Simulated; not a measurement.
Timings for CHGaPZn: HF and r²SCAN

CHGaPZn has 5 atoms, and is taken here as neutral and with spin multiplicity 2. A run at the r²SCAN-D4/def2-SVP level (100 basis functions) needed 4.8 s, on 2 threads of an Intel Xeon Platinum 8259CL (Cascade Lake). Every run below took under a minute.

Neighbour distances: Ga–C 2.21 Å, Zn–C 2.20 Å, C–P 1.59 Å. No bond of normal length joins CGaPZn and H, which come within 2.00 Å. Single points, computed with an electronic-structure code. Settings: unrestricted. Each run used 2 threads of an Intel Xeon Platinum 8259CL (Cascade Lake).

Method     Basis                     Energy (hartree)  Wall time  Notes
r²SCAN-D4  def2-SVP (100 functions)  −4083.49308       4.8 s      no search from other starts
HF         STO-3G (51 functions)     −4033.23389       55 s

No ratio is drawn from the two times, since the runs differ in settings. ⟨S²⟩ of the unrestricted determinant reaches 3.52, against 0.75 for a pure spin state.

The r²SCAN-D4/def2-SVP run was launched with:
    dft run input.yaml --threads 2 --pin off --max-ram 4350MiB --events-out events.jsonl --progress --plain --runs-dir runs

Times are wall-clock times, each measured once on a host shared with other jobs, which makes it rough. The times of the program are those of a development build of December 2026. Unless noted, its times include a search for a lower state from other starts. The results hold for the settings shown, and need not be converged.
